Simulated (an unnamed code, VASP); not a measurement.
# Ga16As9P7: PBEsol and HSE06

The system is a periodic cell of composition Ga16As9P7. A run at the HSE06 level (96 atoms, 1×1×1 k mesh) needed 99 s in the unnamed code, on one NVIDIA GB300 GPU and 8 threads of an Arm Neoverse V2.

Cell: 96 atoms, space group P1, edges of 11.744, 13.583 and 12.926 Å, angles of 90°, 21.48 Å³ per atom. Single point with forces, populations and analysis of states, run with the unnamed code. Settings: plane waves to 420 eV with PAW; a 1×1×1 k mesh; no spin polarisation. HSE06 took 99 s on one NVIDIA GB300 GPU and 8 threads of an Arm Neoverse V2. Result: gap 1.76 eV, largest force 0.103 eV/Å.

The cell is the same as above. Single point with forces and stress, computed with VASP 6.6.1. Settings: plane waves to 500 eV with PAW (As, Ga_d, P); a 1×1×1 shifted k mesh; no spin polarisation; symmetry off. PBEsol result: gap 1.38 eV, pressure 0.1 GPa, largest force 0.027 eV/Å.

The HSE06 run was launched with `dft run in.yaml --threads 8 --pin off --max-ram 118750MiB --runs-dir r --events-out ev --progress --plain --backend cuda --devices 0,`.

Each time is the wall time of a single run on a shared host, where other jobs can slow it. Other jobs may have used the GPU too. The times of the unnamed code are those of a development build of December 2026. Gaps are read on the k mesh, which can miss the band edges. Results belong to these settings; their convergence is not shown here.
